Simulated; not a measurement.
The cost of calculations on CH6CuOP

CH6CuOP has 10 atoms, and is taken here as neutral and with spin multiplicity 1. A run at the CCSD(T)/def2-TZVP level (180 basis functions) took 93 s, on 4 threads of an AMD EPYC 7571, building on an earlier run. Every run below took under five minutes.

Neighbour distances include: Cu–P 2.15 Å, Cu–O 1.78 Å, C–O 1.37 Å, P–H 1.42 Å. Single points, run with an electronic-structure code. Settings: def2-TZVP (180 functions); no search from other starts; started from an earlier run. Each run used 4 threads of an AMD EPYC 7571.

Method     Energy (hartree)  Correlation energy (hartree)  HOMO–LUMO gap (eV)  Dipole (D)  Wall time  Notes
PBE-D4     −2098.35202       –                             2.92                5.67        4.1 s      also forces
r²SCAN-D4  −2098.78490       –                             3.31                –           7.0 s
HSE06-D4   −2098.35896       –                             4.20                –           6.0 s
PBE0-D4    −2098.37564       –                             4.98                –           6.0 s
ωB97M-V    −2098.70445       –                             9.06                –           15 s
RPA@PBE    −2097.36176       −1.52568                      –                   –           8.0 s      16 frozen orbitals
CCSD(T)    −2096.98088       −1.05115                      –                   –           93 s       16 frozen orbitals

No ratio to PBE-D4 is drawn for the higher levels, since the runs differ in settings.

The CCSD(T) run was launched with:
    dft run in.yaml --threads 4 --pin off --events-out ev --progress --plain --max-ram 3916MiB

Times are wall-clock times, each measured once on a host shared with other jobs, which makes it rough. The times of the program are those of a development build of December 2026. Results belong to these settings; their convergence is not shown here.
